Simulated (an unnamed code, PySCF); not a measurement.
# C2H7NOSi at 4 levels of theory: results, times and hardware

C2H7NOSi (SMILES C[SiH]1OC1N) has 12 atoms, and is taken here as neutral and with spin multiplicity 1. A run at the RPA@PBE/cc-pVQZ level (489 basis functions) took 20 s in the unnamed code, on 4 threads of an Arm Neoverse V2.

Neighbour distances at the start include: Si–O 1.64 Å, Si–C 1.78 to 1.86 Å, C–O 1.37 Å, C–N 1.42 Å. Geometry optimisations, computed with the unnamed code.

| Method | Basis | Energy (hartree) | Dipole (D) | Wall time | Hardware | Notes |
| --- | --- | --- | --- | --- | --- | --- |
| BLYP | 6-31G* (93 functions) | −499.77504 | 1.18 | 17 s | 2 threads, Arm Neoverse V2 |  |
| HF | STO-3G (36 functions) | −492.04433 | 1.80 | 14 s | 1 thread, Arm Neoverse V1 | no search from other starts |

No cost ratio is given, since the runs differ in hardware and settings.

Another geometry was used too. Neighbour distances include: Si–O 1.65 Å, Si–C 1.81 to 1.85 Å, C–O 1.52 Å, C–N 1.40 Å. Single point, computed with the unnamed code. Settings: cc-pVQZ (489 functions). RPA@PBE (9 frozen orbitals) took 20 s on 4 threads of an Arm Neoverse V2. Result: energy −499.70211 hartree, correlation energy −1.60750 hartree.

The geometry is the same as just above. Single point, run with PySCF 2.14.0. Settings: 6-311+G** (160 functions), MP2 (9 frozen orbitals). Result: energy −498.88573 hartree, correlation energy −0.78448 hartree.

The RPA@PBE/cc-pVQZ run was launched with `dft run input.yaml --threads 4 --pin off --max-ram 10800MiB --backend cpu --events-out ev --progress --plain --runs-dir out`.

Times are wall-clock times, each measured once on a shared host, where other jobs can slow it. The unnamed code was a development build of December 2026, and later builds may differ in speed. Unless noted, its times include a search for a lower state from other starts. The results hold for the settings shown, and need not be converged.
